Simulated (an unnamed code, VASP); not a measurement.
# The cost of calculations on K2TeCl6

The system is a crystal of composition K2TeCl6. A relaxation of cell and atoms at the r²SCAN+rVV10 level (9 atoms, 6×6×4 k mesh) took 99 s in the unnamed code, on 4 threads of an Intel Xeon at 2.7 GHz.

Starting cell: 9 atoms, space group P-3m1, edges of 7.109, 7.109 and 5.880 Å, angles of 90°, 90° and 120°, 28.59 Å³ per atom. Relaxation of cell and atoms, computed with the unnamed code. Settings: plane waves to 500 eV with PAW; a 6×6×4 k mesh; no spin polarisation. r²SCAN+rVV10 took 99 s on 4 threads of an Intel Xeon at 2.7 GHz. Result: relaxed volume 27.64 Å³/atom, gap 2.52 eV.

The cell is the same as at the start above. Single point with forces and stress, computed with VASP 6.6.1. Settings: plane waves to 500 eV with PAW (Cl, K_sv, Te); a 6×6×4 k mesh; no spin polarisation; PBEsol. Result: gap 2.32 eV, pressure −0.1 GPa, largest force 0.013 eV/Å.

The r²SCAN+rVV10 run was launched with `dft run input.yaml --threads 4 --pin off --max-ram 4608MiB --backend cpu --events-out ev --progress --plain --runs-dir out`.

Each time is the wall time of a single run on a host shared with other jobs, which makes it rough. The unnamed code was a development build of December 2026, and later builds may differ in speed. Gaps are read on the k mesh, which can miss the band edges. The results hold for the settings shown, and need not be converged.
